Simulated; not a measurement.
# What PBE and PBE0 cost for C16H10S4

C16H10S4 has 30 atoms, and is taken here with a charge of −1 and with spin multiplicity 2. A run at the PBE0-D4/def2-TZVP level (704 basis functions) needed 9.0 s, on one NVIDIA H100 GPU and 2 threads of an AMD EPYC 7R13 (Zen 3). Every run below took under ten seconds.

Neighbour distances: C–S 1.73 to 1.75 Å, C–C 1.38 to 1.45 Å, C–H 1.10 Å. Single points, computed with an electronic-structure code. Settings: def2-TZVP (704 functions); unrestricted; no search from other starts; density fitting. Each one ran with one NVIDIA H100 GPU and 2 threads of an AMD EPYC 7R13 (Zen 3).
- PBE-D4 (started from an earlier run): 6.5 s; energy −2207.39512 hartree
- PBE0-D4: 9.0 s; energy −2207.54423 hartree

No cost ratio is given, since the runs differ in settings. The highest filled level lies above zero in at least one run, where the extra charge is then held only by the finite basis.

The PBE0-D4 run was launched with `dft run in.yaml --threads 2 --pin off --events-out ev --progress --plain --max-ram 32768MiB --backend cuda --devices 0, --max-vram 18GiB`.

Times are wall-clock times, each measured once on a shared host, where other jobs can slow it. Other jobs may have used the GPU too. The times of the program are those of a development build of December 2026. Results belong to these settings; their convergence is not shown here.
